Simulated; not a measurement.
# Timings for Zn16GaSn15P32: PBEsol and HSE06

The system is a supercell of composition Zn16GaSn15P32. A run at the HSE06 level (64 atoms, 1×1×1 shifted k mesh) needed 94 s, on one NVIDIA H100 GPU and 4 threads of an AMD EPYC 7R13 (Zen 3). Every run below took under five minutes.

Cell: 64 atoms, edges of 11.244, 11.244 and 11.281 Å, angles of 90°, 22.28 Å³ per atom. Single point with forces, populations and analysis of states, computed with an electronic-structure code. Settings: plane waves to 420 eV with PAW; a 1×1×1 shifted k mesh; spin-polarised; symmetry off. HSE06 took 94 s on one NVIDIA H100 GPU and 4 threads of an AMD EPYC 7R13 (Zen 3). Result: largest force 0.385 eV/Å.

At one k point in this cell, the results of HSE06 may be off.

Starting cell: 64 atoms, edges of 11.244, 11.244 and 11.281 Å, angles of 90°, 22.28 Å³ per atom. Its atoms' positions may differ from those above. Relaxation of the atoms, computed with an electronic-structure code. Further output: populations and fields on a grid. Settings: plane waves to 420 eV with PAW; a 1×1×1 shifted k mesh; spin-polarised; symmetry off. PBEsol took 10 s on one NVIDIA H100 GPU and 4 threads of an AMD EPYC 7R13 (Zen 3). Result: gap 0.05 eV, net moment 0.87 μB.

The HSE06 run was launched with `dft run in.yaml --threads 4 --pin off --max-ram 42750MiB --runs-dir r --events-out ev --progress --plain --backend cuda --devices 0, --max-vram 37GiB`.

Times are wall-clock times, each measured once on a shared host, where other jobs can slow it. Other jobs may have used the GPU too. The program was a development build of December 2026, and later builds may differ in speed. With spin, its times can include a search for a lower state. Gaps lie between the cell's highest filled and lowest empty level on the k mesh. Results belong to these settings; their convergence is not shown here.
